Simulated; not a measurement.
What PBE and MP2 cost for Co4Si

Co4Si has 5 atoms, and is taken here as neutral and with spin multiplicity 5, which need not be its ground state. A run at the MP2/def2-TZVP level (217 basis functions) took 81 s, on 4 threads of an Arm Neoverse V2, building on an earlier run.

Neighbour distances: Co–Co 2.16 to 2.37 Å, Co–Si 2.28 to 2.46 Å. Single points, computed with an electronic-structure code. Settings: unrestricted; no search from other starts. Each one ran with 4 threads of an Arm Neoverse V2.

Method     Basis                      Energy (hartree)  Correlation energy (hartree)  Wall time  Notes
LDA        def2-TZVP (217 functions)  −5809.41403       –                             17 s       started from an earlier run
PBE-D4     def2-TZVP (217 functions)  −5819.64532       –                             33 s       started from an earlier run
r²SCAN-D4  def2-TZVP (217 functions)  −5820.58152       –                             1.9 min    started from an earlier run
HF         6-31G (121 functions)      −5813.25435       –                             37 s
B3LYP-D4   6-31G (121 functions)      −5819.78111       –                             1.7 min
HSE06-D4   def2-TZVP (217 functions)  −5819.51842       –                             2.0 min    started from an earlier run
PBE0-D4    def2-TZVP (217 functions)  −5819.54515       –                             2.6 min    started from an earlier run
MP2        def2-TZVP (217 functions)  −5816.68727       −2.49346                      81 s       25 frozen orbitals; started from an earlier run

On like hardware and at like settings, B3LYP-D4/6-31G took about 2.8 times as long as HF/6-31G. No ratio to HF/6-31G is drawn for HSE06-D4/def2-TZVP, PBE0-D4/def2-TZVP or MP2/def2-TZVP, since the runs differ in settings. ⟨S²⟩ of the unrestricted determinant reaches 11.72, against 6.00 for a pure spin state.

The MP2/def2-TZVP run was launched with:
    dft run in.yaml --threads 4 --pin off --events-out ev --progress --plain --max-ram 4787MiB

Times are wall-clock times, each measured once on a shared host, where other jobs can slow it. The times of the program are those of a development build of December 2026. Results belong to these settings; their convergence is not shown here.
